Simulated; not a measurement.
# What PBE and r²SCAN cost for PdCd3

The system is a crystal of composition PdCd3. A relaxation of cell and atoms at the r²SCAN level (4 atoms, 16×16×16 k mesh) took 8.7 min, on 1 thread of a virtual AMD Turin (Zen 5).

Starting cell: 4 atoms, space group I4/mmm, edges of 5.247 Å, angles of 133.5°, 133.5° and 67.9°, 18.67 Å³ per atom. Relaxations of cell and atoms, computed with an electronic-structure code. Settings: no spin polarisation.
- LDA (plane waves to 420 eV with PAW; 12×12×12 mesh): 81 s on 2 threads of an Arm Neoverse V1; relaxed volume 17.33 Å³/atom, no gap
- PBE (plane waves to 420 eV with PAW; 16×16×16 mesh; also fields on a grid): 8.2 min on 1 thread of an Intel Xeon Platinum 8259CL (Cascade Lake); relaxed volume 19.24 Å³/atom, no gap
- r²SCAN (plane waves to 500 eV with PAW; 16×16×16 mesh): 8.7 min on 1 thread of a virtual AMD Turin (Zen 5); relaxed volume 18.55 Å³/atom, no gap

No ratio to PBE is drawn for r²SCAN, since the runs differ in hardware and settings.

The r²SCAN run was launched with `dft run input.yaml --threads 1 --pin off --max-ram 3072MiB --backend cpu --events-out ev --progress --plain --runs-dir out`.

Each time is the wall time of a single run on a shared host, where other jobs can slow it. The program was a development build of December 2026, and later builds may differ in speed. The results hold for the settings shown, and need not be converged.
